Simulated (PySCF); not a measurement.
# How long does PBE0 take for C6H8O?

C6H8O (SMILES C=C(C=O)C=CC) has 15 atoms, and is taken here as neutral and with spin multiplicity 1. An NMR calculation at the PBE0/6-311+G(2d,p) level (237 basis functions) finished in 37 s in PySCF, on 1 thread of an Arm Neoverse V1. Every run below took under a minute.

Neighbour distances: C–O 1.20 Å, C–C 1.33 to 1.49 Å, C–H 1.08 to 1.11 Å. NMR calculations, run with PySCF 2.14.0 (with in-house routines). Settings: density fitting. Each one ran with 1 thread of an Arm Neoverse V1.

| Method | Basis | Mean C shielding (ppm) | Mean H shielding (ppm) | HOMO–LUMO gap (eV) | Wall time | Notes |
| --- | --- | --- | --- | --- | --- | --- |
| revPBE | pcSseg-1 (159 functions) | 56.0 | 26.43 | 2.99 | 14 s | continuum solvent, water |
| PBE0 | 6-311+G(2d,p) (237 functions) | 61.8 | 26.68 | 4.99 | 37 s |  |

No cost ratio is given, since the runs differ in settings.

Times are wall-clock times, each measured once on a host shared with other jobs, which makes it rough. The results hold for the settings shown, and need not be converged.
